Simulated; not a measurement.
# BGeH5O2: results and run times by method

BGeH5O2 has 9 atoms, and is taken here as neutral and with spin multiplicity 1. A run at the r²SCAN-D4/def2-SVP level (99 basis functions) finished in 2.1 s, on 2 threads of an Intel Xeon Platinum 8488C (Sapphire Rapids).

Neighbour distances include: Ge–O 1.69 to 1.90 Å, B–Ge 2.40 Å, B–O 1.52 to 1.70 Å, Ge–H 1.51 to 1.52 Å. Single points, run with an electronic-structure code. Each run used 2 threads of an Intel Xeon Platinum 8488C (Sapphire Rapids).
- r²SCAN-D4 (def2-SVP, 99 functions; no search from other starts): 2.1 s; energy −2254.84385 hartree, HOMO–LUMO gap 4.53 eV
- HF (STO-3G, 38 functions): 0.33 s; energy −2226.78925 hartree

No ratio is drawn from the two times, since the runs differ in settings.

The r²SCAN-D4/def2-SVP run was launched with `dft run input.yaml --threads 2 --pin off --max-ram 4350MiB --events-out events.jsonl --progress --plain --runs-dir runs`.

Each time is the wall time of a single run on a host shared with other jobs, which makes it rough. The times of the program are those of a development build of December 2026. Unless noted, its times include a search for a lower state from other starts. Results belong to these settings; their convergence is not shown here.
